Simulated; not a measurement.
# How long does HSE06 take for Al2AsN?

The system is a crystal of composition Al2AsN. A run at the HSE06 level (4 atoms, 4×4×4 k mesh) took 22 s, on 4 threads of an AMD EPYC (Zen 3).

Cell: 4 atoms, space group R-3m, edges of 5.933 Å, angles of 31.7°, 12.79 Å³ per atom. Single points with forces and stress, run with an electronic-structure code. Settings: plane waves to 420 eV with PAW; no spin polarisation. Hardware for each run: 4 threads of an AMD EPYC (Zen 3).
- PBEsol (6×6×6 mesh; also fields on a grid): 1.9 s; no gap, pressure 0.5 GPa, largest force 0.577 eV/Å
- HSE06 (4×4×4 mesh): 22 s; no gap, pressure −0.1 GPa, largest force 0.190 eV/Å

No cost ratio is given, since the runs differ in settings.

The HSE06 run was launched with `dft run input.yaml --threads 4 --pin off --max-ram 3686MiB --backend cpu --events-out ev --progress --plain --runs-dir out`.

Times are wall-clock times, each measured once on a shared host, where other jobs can slow it. The times of the program are those of a development build of December 2026. The 4×4×4 mesh is coarse, and a denser one would cost more. The results hold for the settings shown, and need not be converged.
